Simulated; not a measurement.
# How long does r²SCAN take for AlSiNHO?

AlSiNHO (SMILES N#[Si][O][AlH]) has 5 atoms, and is taken here as neutral and with spin multiplicity 2. A run at the r²SCAN-D4/def2-SVP level (69 basis functions) needed 6.6 s, on 1 thread of an Intel Xeon at 2.5 GHz (Skylake/Cascade Lake).

Neighbour distances: Si–O 1.60 Å, Al–O 1.70 Å, Si–N 1.56 Å, Al–H 1.58 Å. Single points, computed with an electronic-structure code. Settings: unrestricted. Each run used 1 thread of an Intel Xeon at 2.5 GHz (Skylake/Cascade Lake).

| Method | Basis | Energy (hartree) | Wall time | Notes |
| --- | --- | --- | --- | --- |
| r²SCAN-D4 | def2-SVP (69 functions) | −662.03030 | 6.6 s | no search from other starts |
| HF | STO-3G (29 functions) | −652.60745 | 3.9 s |  |

No cost ratio is given, since the runs differ in settings. ⟨S²⟩ of the unrestricted determinant reaches 1.74, against 0.75 for a pure spin state.

The r²SCAN-D4/def2-SVP run was launched with `dft run input.yaml --threads 1 --pin off --max-ram 2610MiB --events-out events.jsonl --progress --plain --runs-dir runs`.

Times are wall-clock times, each measured once on a host shared with other jobs, which makes it rough. The program was a development build of December 2026, and later builds may differ in speed. Unless noted, its times include a search for a lower state from other starts. Results belong to these settings; their convergence is not shown here.
